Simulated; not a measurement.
# The cost of calculations on Ga15N16

The system is a supercell of composition Ga15N16. A run at the HSE06 level (31 atoms, 1×1×1 shifted k mesh) needed 66 s, on one NVIDIA H100 GPU and 2 threads of an AMD EPYC 7R13 (Zen 3), building on an earlier run. Every run below took under five minutes.

Cell: 31 atoms, edges of 6.437, 6.437 and 10.487 Å, angles of 90°, 90° and 120°, 12.14 Å³ per atom. Single points with forces, run with an electronic-structure code. Settings: a 1×1×1 shifted k mesh; spin-polarised; total moment held. Hardware for each run: one NVIDIA H100 GPU and 2 threads of an AMD EPYC 7R13 (Zen 3).

| Method | Basis | Gap (eV) | Largest force (eV/Å) | Net moment (μB) | Wall time | Notes |
| --- | --- | --- | --- | --- | --- | --- |
| LDA | PAW (an earlier set), 420 eV | 0.39 | 0.400 | 1.00 | 5.2 s |  |
| PBE | PAW (an earlier set), 550 eV | 0.63 | 0.003 | 1.00 | 5.0 s |  |
| r²SCAN | PAW (an earlier set), 500 eV | 1.03 | 0.262 | 1.00 | 5.2 s |  |
| HSE06 | PAW (an earlier set), 420 eV | 1.79 | 0.432 | 1.00 | 66 s | started from an earlier run; also populations, field gradients and analysis of states |

No ratio to PBE is drawn for r²SCAN or HSE06, since the runs differ in settings. The gap is 1.40 eV wider with HSE06 than with LDA. At one k point in this cell, the results of HSE06 may be off.

Each time is the wall time of a single run on a host shared with other jobs, which makes it rough. Other jobs may have used the GPU too. The program was a development build of December 2026, and later builds may differ in speed. With spin, its times can include a search for a lower state. Gaps lie between the cell's highest filled and lowest empty level on the k mesh. The 1×1×1 mesh is coarse, and a denser one would cost more. Results belong to these settings; their convergence is not shown here.
